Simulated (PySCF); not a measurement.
# Tb2S3 at 4 levels of theory: results, times and hardware

Tb2S3 has 5 atoms, and is taken here as neutral and with spin multiplicity 1. A run at the TPSSh level (120 basis functions) took 10 s in PySCF, on 2 threads of an AMD EPYC 7B13 (Zen 3), building on an earlier run. Every run below took under a minute.

Neighbour distances: Tb–Tb 4.68 Å, Tb–S 2.34 to 2.58 Å. Single points with forces, run with PySCF 2.14.0. Settings: Tb lcecp-1-SVP with ECP54, S def2-SVP (120 functions); density fitting; 8 f electrons in the core, outside the multiplicity; started from an earlier run. Hardware for each run: 2 threads of an AMD EPYC 7B13 (Zen 3).

| Method | Energy (hartree) | HOMO–LUMO gap (eV) | Dipole (D) | Wall time |
| --- | --- | --- | --- | --- |
| BLYP | −1267.29676 | 1.26 | 10.46 | 11 s |
| revPBE | −1267.21869 | 1.52 | 10.88 | 11 s |
| TPSS | −1267.44120 | 1.70 | 11.41 | 12 s |
| TPSSh | −1267.40735 | 2.31 | 11.83 | 10 s |

No ratio to BLYP is drawn for TPSS or TPSSh, because of a start from an earlier run.

The TPSSh run was launched with `OMP_NUM_THREADS=2 python run.py`.

Each time is the wall time of a single run on a host shared with other jobs, which makes it rough. Results belong to these settings; their convergence is not shown here.
